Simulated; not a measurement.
# TaN4H8F: results and run times by method

TaN4H8F has 14 atoms, and is taken here as neutral and with spin multiplicity 1. A run at the CCSD(T)/def2-TZVPP level needed 2.9 min, on 8 threads of an AMD EPYC 9R45 (Zen 5). Every run below took under five minutes.

Neighbour distances: Ta–F 1.93 Å, Ta–N 1.97 to 2.00 Å, N–H 1.01 to 1.02 Å. Single points, run with an electronic-structure code. Settings: def2-TZVPP; core potential. Hardware for each run: 8 threads of an AMD EPYC 9R45 (Zen 5).

| Method | Energy (hartree) | Dipole (D) | Wall time | Notes |
| --- | --- | --- | --- | --- |
| PBE-D4 | −380.74181 | 2.80 | 1.0 s | also forces |
| r²SCAN-D4 | −380.93575 | 2.83 | 1.6 s | also forces |
| B3LYP-D4 | −381.10349 | 2.88 | 1.7 s | also forces |
| PBE0-D4 | −380.69912 | 2.89 | 1.7 s | also forces |
| ωB97M-V | −380.85482 | 2.81 | 3.7 s | also forces |
| PBE-QIDH | −380.54949 | – | 2.3 s |  |
| MP2 | −380.14982 | – | 1.5 s |  |
| CCSD(T) | −380.22026 | – | 2.9 min |  |

On like hardware and at like settings, r²SCAN-D4 took about 1.6 times as long as PBE-D4, and ωB97M-V about 3.6 times. No ratio to PBE-D4 is drawn for PBE-QIDH, MP2 or CCSD(T), since the runs differ in settings.

The CCSD(T) run was launched with `dft run input.yaml --threads 8 --pin off --max-ram 18432MiB --backend cpu --events-out ev --progress --plain --runs-dir out`.

Each time is the wall time of a single run on a shared host, where other jobs can slow it. The program was a development build of December 2026, and later builds may differ in speed. Unless noted, its times include a search for a lower state from other starts. Results belong to these settings; their convergence is not shown here.
